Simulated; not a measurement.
# The cost of calculations on Ga2NH3ClF

Ga2NH3ClF (SMILES [NH2][GaH][Ga]([F])[Cl]) has 8 atoms, and is taken here as neutral and with spin multiplicity 1. A run at the CCSD(T)/def2-SVP level (125 basis functions) finished in 13 s, on 2 threads of an Intel Xeon 6975P-C (Granite Rapids). Every run below took under a minute.

Neighbour distances include: Ga–Ga 2.49 Å, Ga–Cl 2.19 Å, Ga–F 1.77 Å, Ga–N 1.82 Å. Single points, computed with an electronic-structure code. Each run used 2 threads of an Intel Xeon 6975P-C (Granite Rapids).

| Method | Basis | Energy (hartree) | Correlation energy (hartree) | HOMO–LUMO gap (eV) | Dipole (D) | Wall time | Notes |
| --- | --- | --- | --- | --- | --- | --- | --- |
| PBE0 | def2-TZVPD (258 functions) | −4465.71639 | – | 5.52 | 4.34 | 8.7 s | also forces |
| MP2 | def2-TZVPP (242 functions) | −4462.95628 | −1.09770 | – | – | 5.4 s | 25 frozen orbitals |
| CCSD(T) | def2-SVP (125 functions) | −4461.95009 | −0.94357 | – | – | 13 s | 25 frozen orbitals |

No ratio to PBE0/def2-TZVPD is drawn for MP2/def2-TZVPP or CCSD(T)/def2-SVP, since the runs differ in settings.

Another geometry was used too. Neighbour distances include: Ga–Ga 2.49 Å, Ga–Cl 2.12 Å, Ga–F 1.81 Å, Ga–N 1.82 Å. Single point, computed with an electronic-structure code. Settings: def2-SVP (125 functions); no search from other starts. r²SCAN-D4 took 1.4 s on 2 threads of an Intel Xeon 6975P-C (Granite Rapids). Result: energy −4465.57024 hartree, HOMO–LUMO gap 4.66 eV.

The CCSD(T)/def2-SVP run was launched with `dft run input.yaml --threads 2 --pin off --max-ram 4350MiB --events-out events.jsonl --progress --plain --runs-dir runs`.

Each time is the wall time of a single run on a shared host, where other jobs can slow it. The program was a development build of December 2026, and later builds may differ in speed. Unless noted, its times include a search for a lower state from other starts. The results hold for the settings shown, and need not be converged.
